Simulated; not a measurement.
Cs2Na2B10O17 at 2 levels of theory: results, times and hardware

The system is a periodic cell of composition Cs2Na2B10O17. A run at the r²SCAN level (62 atoms, 4×4×2 k mesh) finished in 3.3 min, on 4 threads of an Arm Neoverse V1. Every run below took under ten minutes.

Starting cell: 62 atoms, space group C2/c, edges of 11.307, 11.307 and 11.072 Å, angles of 104.8°, 104.8° and 33.7°, 12.22 Å³ per atom. Relaxation of the atoms, computed with an electronic-structure code. Further output: populations and field gradients. Settings: plane waves to 420 eV with PAW; a 4×4×2 k mesh; no spin polarisation. PBE took 4.9 min on 4 threads of an Arm Neoverse V1. Result: gap 4.92 eV.

Cell: 62 atoms, space group C2/c, edges of 11.307, 11.307 and 11.072 Å, angles of 104.8°, 104.8° and 33.7°, 12.22 Å³ per atom. Single point with forces, stress, populations, fields on a grid and field gradients, run with an electronic-structure code. Settings: plane waves to 500 eV with PAW; a 4×4×2 k mesh; no spin polarisation. r²SCAN took 3.3 min on 4 threads of an Arm Neoverse V1. Result: gap 5.46 eV, pressure −1.4 GPa, largest force 0.395 eV/Å.

The r²SCAN run was launched with:
    dft run input.yaml --threads 4 --pin off --max-ram 8192MiB --backend cpu --events-out ev --progress --plain --runs-dir out

Times are wall-clock times, each measured once on a shared host, where other jobs can slow it. The program was a development build of December 2026, and later builds may differ in speed. Gaps are read on the k mesh, which can miss the band edges. Results belong to these settings; their convergence is not shown here.
